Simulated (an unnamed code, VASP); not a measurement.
# What PBE and r²SCAN cost for RbAlBr4

The system is a periodic cell of composition RbAlBr4. A run at the r²SCAN level (24 atoms, 3×4×3 k mesh) took 3.9 min in the unnamed code, on 1 thread of an Intel Xeon Platinum 8175M (Skylake).

Cell: 24 atoms, space group Pnma, edges of 11.828, 7.530 and 9.877 Å, angles of 90°, 36.66 Å³ per atom. Single points with forces, stress, populations and field gradients, computed with the unnamed code. Settings: a 3×4×3 k mesh; no spin polarisation. Each run used 1 thread of an Intel Xeon Platinum 8175M (Skylake).

| Method | Basis | Gap (eV) | Pressure (GPa) | Largest force (eV/Å) | Wall time | Notes |
| --- | --- | --- | --- | --- | --- | --- |
| PBE | PAW, 420 eV | 4.18 | 1.0 | 0.191 | 1.8 min | also fields on a grid |
| r²SCAN | PAW, 500 eV | 4.90 | 0.1 | 0.039 | 3.9 min |  |

No cost ratio is given, since the runs differ in settings.

The cell is the same as above. Single point with forces, stress and field gradients, computed with VASP 6.6.1. Settings: plane waves to 440 eV with PAW (Al, Br, Rb_sv); a 3×4×3 k mesh; no spin polarisation. r²SCAN result: gap 4.90 eV, pressure 0.0 GPa, largest force 0.020 eV/Å.

The r²SCAN (unnamed code) run was launched with `dft run input.yaml --threads 1 --pin off --max-ram 2560MiB --backend cpu --events-out ev --progress --plain --runs-dir out`.

Times are wall-clock times, each measured once on a shared host, where other jobs can slow it. The unnamed code was a development build of December 2026, and later builds may differ in speed. Gaps are read on the k mesh, which can miss the band edges. Results belong to these settings; their convergence is not shown here.
